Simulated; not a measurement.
# What PBE and CCSDT(Q) cost for WHCl2

WHCl2 has 4 atoms, and is taken here with a charge of +1 and with spin multiplicity 3, which need not be its ground state. A run at the CCSDT(Q)/def2-SVP level (73 basis functions) took 21 s, on one NVIDIA H100 GPU and 2 threads of an AMD EPYC 7R13 (Zen 3). Every run below took under a minute.

Neighbour distances: W–Cl 2.23 Å, W–H 1.70 Å. Single points, run with an electronic-structure code. Settings: def2-SVP (73 functions); unrestricted; core potential.

| Method | Energy (hartree) | Correlation energy (hartree) | Wall time | Hardware | Notes |
| --- | --- | --- | --- | --- | --- |
| PBE | −987.19109 | – | 9.5 s | 1 thread, AMD EPYC 7R13 (Zen 3) |  |
| r²SCAN | −987.50720 | – | 21 s | 1 thread, AMD EPYC 7R13 (Zen 3) |  |
| HF | −985.44442 | – | 7.5 s | 1 thread, AMD EPYC 7R13 (Zen 3) |  |
| B3LYP | −987.57574 | – | 4.7 s | 1 thread, AMD EPYC 7R13 (Zen 3) |  |
| PBE0 | −987.20635 | – | 4.8 s | 1 thread, AMD EPYC 7R13 (Zen 3) |  |
| ωB97M-V | −987.37718 | – | 22 s | 1 thread, AMD EPYC 7R13 (Zen 3) |  |
| B2PLYP | −987.02354 | – | 6.5 s | 1 thread, AMD EPYC 7R13 (Zen 3) | 14 frozen orbitals |
| RPA@PBE | −986.07342 | −0.68556 | 18 s | 1 thread, AMD EPYC 7R13 (Zen 3) | 14 frozen orbitals |
| CCSD(T) | −985.89201 | −0.44758 | 40 s | 1 thread, AMD EPYC 7R13 (Zen 3) | 14 frozen orbitals |
| CCSDT(Q) | −985.89525 | −0.45082 | 21 s | 1 × NVIDIA H100 + 2 threads, AMD EPYC 7R13 (Zen 3) | 14 frozen orbitals |

No ratio to PBE is drawn for the higher levels, because of different hardware or searches for a lower state. CCSDT(Q) lies 3.24 millihartree below CCSD(T).

The CCSDT(Q) run was launched with `dft run in.yaml --threads 2 --pin off --events-out ev --progress --plain --max-ram 24576MiB --backend cuda --devices 0, --max-vram 18GiB`.

Each time is the wall time of a single run on a host shared with other jobs, which makes it rough. Other jobs may have used the GPU too. The times of the program are those of a development build of December 2026. Unless noted, its times include a search for a lower state from other starts. The results hold for the settings shown, and need not be converged.
